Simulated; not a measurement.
# How long does r²SCAN take for CH2F2Ge?

CH2F2Ge (SMILES F[CH](F)[GeH]) has 6 atoms, and is taken here as neutral and with spin multiplicity 1. A run at the r²SCAN-D4/def2-SVP level (84 basis functions) needed 3.9 s, on 1 thread of an Arm Neoverse N1. Every run below took under ten seconds.

Neighbour distances: Ge–C 2.08 Å, C–F 1.36 to 1.40 Å, Ge–H 1.60 Å, C–H 1.10 Å. Single points, computed with an electronic-structure code. Each one ran with 1 thread of an Arm Neoverse N1.

| Method | Basis | Energy (hartree) | Wall time | Notes |
| --- | --- | --- | --- | --- |
| r²SCAN-D4 | def2-SVP (84 functions) | −2315.36947 | 3.9 s | no search from other starts |
| HF | STO-3G (35 functions) | −2286.31152 | 0.36 s |  |

No ratio is drawn from the two times, since the runs differ in settings.

The r²SCAN-D4/def2-SVP run was launched with `dft run input.yaml --threads 1 --pin off --max-ram 2610MiB --events-out events.jsonl --progress --plain --runs-dir runs`.

Each time is the wall time of a single run on a host shared with other jobs, which makes it rough. The times of the program are those of a development build of December 2026. Unless noted, its times include a search for a lower state from other starts. The results hold for the settings shown, and need not be converged.
